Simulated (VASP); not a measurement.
# Timings for NiAl: PBEsol and r²SCAN

The system is a crystal of composition NiAl. A run at the r²SCAN level (2 atoms, 12×12×13 k mesh) needed 3.8 min in VASP, with 1 MPI rank on an AMD EPYC (Zen 5). Every run below took under five minutes.

Cell: 2 atoms, space group P4/mmm, edges of 2.976, 2.976 and 2.735 Å, angles of 90°, 12.11 Å³ per atom. Single points with forces and stress, computed with VASP 6.6.1. Settings: a 12×12×13 k mesh; no spin polarisation. Each one ran with 1 MPI rank on an AMD EPYC (Zen 5).

| Method | Basis | Gap (eV) | Pressure (GPa) | Wall time |
| --- | --- | --- | --- | --- |
| PBEsol | PAW (Al, Ni), 600 eV | none | −4.7 | 34 s |
| r²SCAN | PAW (Al, Ni), 660 eV | none | −4.9 | 3.8 min |

No cost ratio is given, since the runs differ in settings. The time of r²SCAN includes a first step with PBE, which took 47 s.

Each step of the r²SCAN run was launched with `mpirun -np 1 vasp_std > vasp.out`.

Times are wall-clock times, each measured once on a shared host, where other jobs can slow it. The results hold for the settings shown, and need not be converged.
